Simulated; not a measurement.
# Timings for AlGeH2Cl2: HF and r²SCAN

AlGeH2Cl2 has 6 atoms, and is taken here as neutral and with spin multiplicity 2. A run at the r²SCAN-D4/def2-SVP level (96 basis functions) finished in 1.6 s, on 2 threads of an Intel Xeon Gold 6455B (Sapphire Rapids).

Neighbour distances include: Ge–Cl 2.46 Å, Al–Ge 2.54 Å, Al–Cl 2.03 to 2.16 Å, Ge–H 1.63 Å. Single points, run with an electronic-structure code. Settings: unrestricted. Hardware for each run: 2 threads of an Intel Xeon Gold 6455B (Sapphire Rapids).

| Method | Basis | Energy (hartree) | Wall time | Notes |
| --- | --- | --- | --- | --- |
| r²SCAN-D4 | def2-SVP (96 functions) | −3240.40311 | 1.6 s | no search from other starts |
| HF | STO-3G (47 functions) | −3201.18997 | 0.32 s |  |

No cost ratio is given, since the runs differ in settings.

The r²SCAN-D4/def2-SVP run was launched with `dft run input.yaml --threads 2 --pin off --max-ram 4350MiB --events-out events.jsonl --progress --plain --runs-dir runs`.

Times are wall-clock times, each measured once on a host shared with other jobs, which makes it rough. The times of the program are those of a development build of December 2026. Unless noted, its times include a search for a lower state from other starts. The results hold for the settings shown, and need not be converged.
